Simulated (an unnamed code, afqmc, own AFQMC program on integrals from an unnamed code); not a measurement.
How long does AFQMC/CISD take for Ge2SiH5?

Ge2SiH5 has 8 atoms, and is taken here as neutral and with spin multiplicity 2. A run at the AFQMC/CISD/def2-TZVP level (163 basis functions) finished in 6.2 min in afqmc, on one NVIDIA H100 GPU and 2 threads of an AMD EPYC 7R13 (Zen 3), building on an earlier run.

Neighbour distances: Ge–Ge 2.53 Å, Ge–Si 2.37 Å, Ge–H 1.54 Å, Si–H 1.52 Å. Single points, run with the unnamed code. Settings: unrestricted.

Method   Basis                       Energy (hartree)  Correlation energy (hartree)  Hardware                                           Notes
PBE      def2-TZVP (163 functions)   −4445.66802       –                             1 thread, AMD EPYC 7R13 (Zen 3)
r²SCAN   def2-TZVP (163 functions)   −4446.40787       –                             1 thread, AMD EPYC 7R13 (Zen 3)
B3LYP    def2-TZVP (163 functions)   −4446.56565       –                             1 thread, AMD EPYC 7R13 (Zen 3)
PBE0     def2-TZVP (163 functions)   −4445.80498       –                             1 thread, AMD EPYC 7R13 (Zen 3)
ωB97M-V  def2-TZVP (163 functions)   −4446.17568       –                             1 thread, AMD EPYC 7R13 (Zen 3)
B2PLYP   def2-TZVP (163 functions)   −4445.48522       –                             1 thread, AMD EPYC 7R13 (Zen 3)                    33 frozen orbitals
CCSD(T)  def2-TZVPP (208 functions)  −4442.92669       −0.40878                      1 × NVIDIA H100 + 1 thread, AMD EPYC 7R13 (Zen 3)  33 frozen orbitals
CCSD(T)  def2-QZVPP (398 functions)  −4443.03893       −0.42897                      1 × NVIDIA H100 + 1 thread, AMD EPYC 7R13 (Zen 3)  33 frozen orbitals

No ratio to PBE/def2-TZVP is drawn for the higher levels, because of different hardware or settings or searches for a lower state.

The geometry is the same as above. Single point, run with afqmc (an in-house AFQMC program). Settings: def2-TZVP (163 functions); unrestricted; 17 correlated electrons; integrals made beforehand. AFQMC/CISD (phaseless, with the CISD trial state; statistical error 0.34 millihartree; time includes a release of the constraint) took 6.2 min on one NVIDIA H100 GPU and 2 threads of an AMD EPYC 7R13 (Zen 3). Result: energy −4442.91459 hartree.

The AFQMC/CISD/def2-TZVP run was launched with:
    afqmc ham --method phaseless --trial cisd --walkers 700 --populations 10 --least-time 60 --time-step 0.005 --steps-per-block 50 --equilibration-blocks 28 --max-blocks 4000 --target-error 0.00024 --factor-cut 1e-05 --start spin_pure --seed 8815 --release-times 0.24,0.51,0.99,1.5 --release-step 0.03 --release-every 4 --taylor-order 6

Times are wall-clock times, each measured once on a shared host, where other jobs can slow it. Other jobs may have used the GPU too. Results belong to these settings; their convergence is not shown here.
